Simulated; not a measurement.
# The cost of calculations on C6H7FOS

C6H7FOS (SMILES COC(=S)C1=CC(F)C1) has 16 atoms, and is taken here as neutral and with spin multiplicity 1. A run at the r²SCAN-D4/def2-SVP level (165 basis functions) finished in 2.5 s, on 4 threads of an Arm Neoverse V2. Every run below took under ten seconds.

Neighbour distances include: C–S 1.64 Å, C–F 1.37 Å, C–O 1.33 to 1.41 Å, C–C 1.35 to 1.55 Å. Single points, computed with an electronic-structure code. Each one ran with 4 threads of an Arm Neoverse V2.
- r²SCAN-D4 (def2-SVP, 165 functions; no search from other starts): 2.5 s; energy −805.36943 hartree
- HF (STO-3G, 56 functions): 0.28 s; energy −793.47072 hartree

No ratio is drawn from the two times, since the runs differ in settings.

The r²SCAN-D4/def2-SVP run was launched with `dft run input.yaml --threads 4 --pin off --max-ram 7830MiB --events-out events.jsonl --progress --plain --runs-dir runs`.

Times are wall-clock times, each measured once on a host shared with other jobs, which makes it rough. The program was a development build of December 2026, and later builds may differ in speed. Unless noted, its times include a search for a lower state from other starts. The results hold for the settings shown, and need not be converged.
